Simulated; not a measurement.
# MgSiH3F: results and run times by method

MgSiH3F has 6 atoms, and is taken here as neutral and with spin multiplicity 1. A run at the CCSD(T)/def2-TZVPP level (147 basis functions) needed 26 s, on 2 threads of an Arm Neoverse V1. Every run below took under a minute.

Neighbour distances: Si–F 1.61 Å, Si–H 1.48 Å. No bond of normal length joins SiH3F and Mg, which come within 3.21 Å. Single points, computed with an electronic-structure code. Settings: def2-TZVPP (147 functions). Hardware for each run: 2 threads of an Arm Neoverse V1.
- PBE-D4: 1.4 s; energy −590.93388 hartree
- r²SCAN-D4: 3.0 s; energy −591.20613 hartree
- B3LYP-D4: 2.0 s; energy −591.36787 hartree
- PBE0-D4: 1.9 s; energy −590.98350 hartree, HOMO–LUMO gap 4.52 eV
- ωB97M-V: 7.0 s; energy −591.24725 hartree
- CCSD(T) (7 frozen orbitals): 26 s; energy −590.45596 hartree, correlation energy −0.61890 hartree

On like hardware and at like settings, r²SCAN-D4 took about 2.1 times as long as PBE-D4, ωB97M-V about 5.0 times and CCSD(T) about 19 times.

The CCSD(T) run was launched with `dft run in.yaml --threads 2 --pin off --events-out ev --progress --plain --max-ram 4352MiB`.

Times are wall-clock times, each measured once on a host shared with other jobs, which makes it rough. The times of the program are those of a development build of December 2026. Unless noted, its times include a search for a lower state from other starts. The results hold for the settings shown, and need not be converged.
